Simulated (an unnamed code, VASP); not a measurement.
Be12Zn8O20 at 2 levels of theory: results, times and hardware

The system is an interface cell of composition Be12Zn8O20. A run at the HSE06 level (40 atoms, 3×4×1 k mesh) finished in 2.4 min in the unnamed code, on 7 threads of an Arm Neoverse V2.

Cell: 40 atoms, edges of 4.347, 2.693 and 27.403 Å, angles of 90°. Single point with forces, populations and analysis of states, computed with the unnamed code. Settings: plane waves to 420 eV with PAW; a 3×4×1 k mesh; no spin polarisation. HSE06 took 2.4 min on 7 threads of an Arm Neoverse V2. Result: gap 2.75 eV, largest force 0.102 eV/Å.

The cell is the same as above. Single point with forces and stress, computed with VASP 6.6.1. Settings: plane waves to 520 eV with PAW (Be, O, Zn); a 4×6×1 k mesh; no spin polarisation. PBEsol result: gap 1.01 eV, largest force 0.087 eV/Å.

The HSE06 run was launched with:
    dft run in.yaml --threads 7 --pin off --max-ram 13300MiB --runs-dir r --events-out ev --progress --plain

Times are wall-clock times, each measured once on a shared host, where other jobs can slow it. The times of the unnamed code are those of a development build of December 2026. Gaps lie between the cell's highest filled and lowest empty level on the k mesh. Results belong to these settings; their convergence is not shown here.
